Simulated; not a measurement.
# How long does PBE0 take for C5H3NO3?

C5H3NO3 (SMILES N#CC1C=COC(=O)O1) has 12 atoms, and is taken here as neutral and with spin multiplicity 3, which need not be its ground state. A run at the PBE0/def2-SVPD level (213 basis functions) finished in 15 s, on 4 threads of an Arm Neoverse N1. Every run below took under a minute.

Neighbour distances: C–O 1.19 to 1.43 Å, C–N 1.16 Å, C–C 1.33 to 1.50 Å, C–H 1.09 to 1.10 Å. Single point, computed with an electronic-structure code. Settings: def2-SVPD (213 functions); unrestricted. PBE0 took 15 s on 4 threads of an Arm Neoverse N1. Result: energy −471.71705 hartree.

Another geometry was used too. Neighbour distances: C–O 1.19 to 1.43 Å, C–N 1.14 Å, C–C 1.32 to 1.50 Å, C–H 1.07 to 1.10 Å. Single point, run with an electronic-structure code. Settings: def2-SVP (141 functions); unrestricted; no search from other starts. r²SCAN-D4 took 6.9 s on 4 threads of an Arm Neoverse N1. Result: energy −471.96175 hartree.

The PBE0/def2-SVPD run was launched with `dft run input.yaml --threads 4 --pin off --max-ram 7830MiB --events-out events.jsonl --progress --plain --runs-dir runs`.

Times are wall-clock times, each measured once on a shared host, where other jobs can slow it. The times of the program are those of a development build of December 2026. Unless noted, its times include a search for a lower state from other starts. Results belong to these settings; their convergence is not shown here.
